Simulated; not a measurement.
# How long does PBE0 take for GeS4?

GeS4 has 5 atoms, and is taken here with a charge of +1 and with spin multiplicity 2. A run at the PBE0-D4/def2-TZVP level (196 basis functions) finished in 8.0 s, on 4 threads of an Arm Neoverse V2. Every run below took under a minute.

Neighbour distances: Ge–S 2.27 Å, S–S 2.02 to 2.17 Å. Single points, computed with an electronic-structure code. Settings: def2-TZVP (196 functions); unrestricted; no search from other starts. Each one ran with 4 threads of an Arm Neoverse V2.
- PBE-D4 (started from an earlier run): 3.7 s; energy −3668.63581 hartree
- r²SCAN-D4 (started from an earlier run): 11 s; energy −3669.47947 hartree
- PBE0-D4: 8.0 s; energy −3668.78247 hartree

No ratio to PBE-D4 is drawn for r²SCAN-D4 or PBE0-D4, because of different settings or a start from an earlier run.

The PBE0-D4 run was launched with `dft run in.yaml --threads 4 --pin off --events-out ev --progress --plain --max-ram 4787MiB`.

Each time is the wall time of a single run on a host shared with other jobs, which makes it rough. The program was a development build of December 2026, and later builds may differ in speed. The results hold for the settings shown, and need not be converged.
